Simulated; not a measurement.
# CH9B8: results and run times by method

CH9B8 has 18 atoms, and is taken here with a charge of −1 and with spin multiplicity 1. A run at the RPA@PBE/def2-SVPD level (252 basis functions) finished in 13 s, on 4 threads of an Arm Neoverse V2, building on an earlier run. Every run below took under a minute.

Neighbour distances: B–C 1.60 to 1.96 Å, B–B 1.69 to 1.99 Å, C–H 1.09 Å, B–H 1.20 to 1.21 Å. Single points, computed with an electronic-structure code. Settings: no search from other starts. Hardware for each run: 4 threads of an Arm Neoverse V2.

| Method | Basis | Energy (hartree) | Correlation energy (hartree) | HOMO–LUMO gap (eV) | Wall time | Notes |
| --- | --- | --- | --- | --- | --- | --- |
| BLYP-D4 | def2-TZVPD (414 functions) | −242.39239 | – | 3.69 | 11 s | started from an earlier run |
| PBE-D4 | def2-TZVPD (414 functions) | −242.17131 | – | 3.71 | 11 s | started from an earlier run; also forces |
| r²SCAN-D4 | def2-TZVPD (414 functions) | −242.38806 | – | 4.08 | 15 s | started from an earlier run |
| HF | STO-3G (54 functions) | −237.59781 | – | 13.26 | 0.30 s |  |
| PBE0-D4 | def2-TZVPD (414 functions) | −242.23409 | – | 5.31 | 15 s | started from an earlier run |
| r²SCANh-D4 | def2-TZVPD (414 functions) | −242.38566 | – | 4.73 | 20 s | started from an earlier run |
| PBE-QIDH | def2-TZVPD (414 functions) | −242.16896 | – | – | 30 s | 9 frozen orbitals; started from an earlier run |
| MP2 | def2-SVPD (252 functions) | −241.39671 | −0.96684 | – | 7.0 s | 9 frozen orbitals; started from an earlier run |
| RPA@PBE | def2-SVPD (252 functions) | −241.94856 | −1.57278 | – | 13 s | 9 frozen orbitals; started from an earlier run |

No ratio to PBE-D4/def2-TZVPD is drawn for the higher levels, since the runs differ in settings.

The RPA@PBE/def2-SVPD run was launched with `dft run in.yaml --threads 4 --pin off --events-out ev --progress --plain --max-ram 4787MiB`.

Each time is the wall time of a single run on a shared host, where other jobs can slow it. The program was a development build of December 2026, and later builds may differ in speed. The results hold for the settings shown, and need not be converged.
